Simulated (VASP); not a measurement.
# How long does PBE0 take for Cs3Pt?

The system is a crystal of composition Cs3Pt. A run at the PBE0 level (4 atoms, 3×3×3 k mesh) finished in 11 min in VASP, with 1 MPI rank on an Intel Xeon.

Cell: 4 atoms, space group Pm-3m, edges of 5.778 Å, angles of 90°, 48.22 Å³ per atom. Single points, computed with VASP 6.6.1. Settings: a 3×3×3 k mesh; no spin polarisation.

| Method | Basis | Gap (eV) | Pressure (GPa) | Wall time | Hardware | Notes |
| --- | --- | --- | --- | --- | --- | --- |
| PBE | PAW (Cs_sv, Pt), 520 eV | none | 0.0 | 34 s | 1 MPI rank, AMD EPYC 7R13 (Zen 3) | also fields on a grid |
| PBEsol | PAW (Cs_sv, Pt), 520 eV | none | −1.1 | 26 s | 1 MPI rank, AMD EPYC 7R13 (Zen 3) | also fields on a grid |
| r²SCAN | PAW (Cs_sv, Pt), 520 eV | none | −0.6 | 1.8 min | 1 MPI rank, AMD EPYC 7R13 (Zen 3) | also fields on a grid |
| PBE0 | PAW (Cs_sv, Pt), 400 eV | none | −0.1 | 11 min | 1 MPI rank, Intel Xeon |  |

On like hardware and at like settings, r²SCAN took about 3.2 times as long as PBE. No ratio to PBE is drawn for PBE0, since the runs differ in hardware and settings. The times of r²SCAN and PBE0 include a first step with PBE, which took 26 s and 12 s.

Starting cell: 4 atoms, space group Pm-3m, edges of 6.723 Å, angles of 90°, 75.98 Å³ per atom. Relaxation of cell and atoms, computed with VASP 6.6.1. Settings: plane waves to 550 eV with PAW (Cs_sv, Pt); a 3×3×3 k mesh; no spin polarisation. r²SCAN took 6.4 min with 1 MPI rank on an Intel Xeon. Result: relaxed volume 76.63 Å³/atom, no gap.

The time of r²SCAN includes a first relaxation with PBE, which took 96 s.

Each step of the PBE0 run was launched with `mpirun -np 1 vasp_std > vasp.out`.

Times are wall-clock times, each measured once on a shared host, where other jobs can slow it. Results belong to these settings; their convergence is not shown here.
